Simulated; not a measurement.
# La8HfAl7O24: results and run times by method

The system is a supercell of composition La8HfAl7O24. A run at the HSE06 level (40 atoms, 1×1×1 shifted k mesh) needed 34 s, on one NVIDIA H100 GPU and 2 threads of an AMD EPYC 7R13 (Zen 3).

Cell: 40 atoms, edges of 7.544 Å, angles of 90°, 10.73 Å³ per atom. Single point with forces, populations and analysis of states, computed with an electronic-structure code. Settings: plane waves to 420 eV with PAW; a 1×1×1 shifted k mesh; spin-polarised; symmetry off. HSE06 took 34 s on one NVIDIA H100 GPU and 2 threads of an AMD EPYC 7R13 (Zen 3). Result: gap 0.69 eV, largest force 0.078 eV/Å, net moment 1.00 μB.

At one k point in this cell, the results of HSE06 may be off.

Starting cell: 40 atoms, edges of 7.544 Å, angles of 90°, 10.73 Å³ per atom. Its atoms' positions may differ from those above. Relaxation of the atoms, run with an electronic-structure code. Further output: populations and fields on a grid. Settings: plane waves to 420 eV with PAW; a 1×1×1 shifted k mesh; spin-polarised; symmetry off. PBEsol took 35 s on one NVIDIA H100 GPU and 2 threads of an AMD EPYC 7R13 (Zen 3). Result: gap 0.18 eV, net moment 1.00 μB.

The HSE06 run was launched with `dft run in.yaml --threads 2 --pin off --max-ram 20900MiB --runs-dir r --events-out ev --progress --plain --backend cuda --devices 0, --max-vram 18GiB`.

Each time is the wall time of a single run on a shared host, where other jobs can slow it. Other jobs may have used the GPU too. The times of the program are those of a development build of December 2026. With spin, its times can include a search for a lower state. Gaps lie between the cell's highest filled and lowest empty level on the k mesh. The 1×1×1 mesh is coarse, and a denser one would cost more. Results belong to these settings; their convergence is not shown here.
